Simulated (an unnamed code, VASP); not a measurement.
Sr4Sn4Te8 at 3 levels of theory: results, times and hardware

The system is an interface cell of composition Sr4Sn4Te8. A run at the HSE06 level (16 atoms, 4×4×1 k mesh) needed 28 s in the unnamed code, on one NVIDIA H100 GPU and 2 threads of an AMD EPYC 7R13 (Zen 3).

Cell: 16 atoms, edges of 4.751, 4.751 and 26.121 Å, angles of 90°. Single points, computed with the unnamed code. Settings: no spin polarisation. Each one ran with one NVIDIA H100 GPU and 2 threads of an AMD EPYC 7R13 (Zen 3).

Method  Basis                         k mesh  Gap (eV)  Largest force (eV/Å)  Wall time  Notes
r²SCAN  PAW (an earlier set), 500 eV  6×6×1   0.96      0.044                 7.8 s      also forces
HSE06   PAW (an earlier set), 420 eV  4×4×1   1.15      –                     28 s

No ratio is drawn from the two times, since the runs differ in settings.

Another structure of this composition: 16 atoms, edges of 4.533, 4.533 and 26.294 Å, angles of 90°. Single points with forces and stress, computed with VASP 6.6.1. Settings: a 6×6×1 k mesh; no spin polarisation. Each run used 1 MPI rank on an AMD EPYC (Zen 5).

Method  Basis                          Gap (eV)  Largest force (eV/Å)  Notes
PBE     PAW (Sn_d, Sr_sv, Te), 400 eV  0.73      0.013
r²SCAN  PAW (Sn_d, Sr_sv, Te), 440 eV  0.85      0.054                 also fields on a grid

r²SCAN includes a first step with PBE.

Each step of the r²SCAN (VASP) run was launched with:
    mpirun -np 1 vasp_std > vasp.out

Times are wall-clock times, each measured once on a shared host, where other jobs can slow it. Other jobs may have used the GPU too. The unnamed code was a development build of December 2026, and later builds may differ in speed. Gaps lie between the cell's highest filled and lowest empty level on the k mesh. Results belong to these settings; their convergence is not shown here.
